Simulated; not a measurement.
# How long does CCSD(T) take for C3H12AlGaO3?

C3H12AlGaO3 has 20 atoms, and is taken here as neutral and with spin multiplicity 1. A run at the CCSD(T)/def2-TZVPP level finished in 31 s, on one NVIDIA H100 GPU and 4 threads of an AMD EPYC 7R13 (Zen 3).

Neighbour distances include: Ga–O 1.99 Å, Ga–C 1.97 to 2.20 Å, Al–O 1.69 to 1.70 Å, Ga–H 1.86 Å. The geometry comes from a search for a transition state. Single points, computed with an electronic-structure code. Settings: def2-TZVPP. Each run used one NVIDIA H100 GPU and 4 threads of an AMD EPYC 7R13 (Zen 3).

| Method | Energy (hartree) | Dipole (D) | Wall time | Notes |
| --- | --- | --- | --- | --- |
| LDA | −2507.98351 | 0.79 | 5.8 s | also forces |
| PBE-D4 | −2513.99808 | 0.78 | 4.8 s | also forces |
| B97M-V | −2514.32989 | 0.80 | 7.3 s | also forces |
| r²SCAN-D4 | −2514.61712 | 0.81 | 4.2 s | also forces |
| B3LYP-D4 | −2514.93919 | 0.87 | 5.5 s | also forces |
| PBE0-D4 | −2514.07923 | 0.83 | 3.5 s | also forces |
| ωB97M-V | −2514.56336 | 0.87 | 5.3 s | also forces |
| PBE-QIDH | −2513.60501 | – | 3.9 s |  |
| MP2 | −2512.26555 | – | 4.8 s |  |
| CCSD(T) | −2512.36763 | – | 31 s |  |

No ratio to PBE-D4 is drawn for the higher levels, because of different settings or a GPU on a shared host.

Each time is the wall time of a single run on a shared host, where other jobs can slow it. Other jobs may have used the GPU too. The times of the program are those of a development build of December 2026. Unless noted, its times include a search for a lower state from other starts. The results hold for the settings shown, and need not be converged.
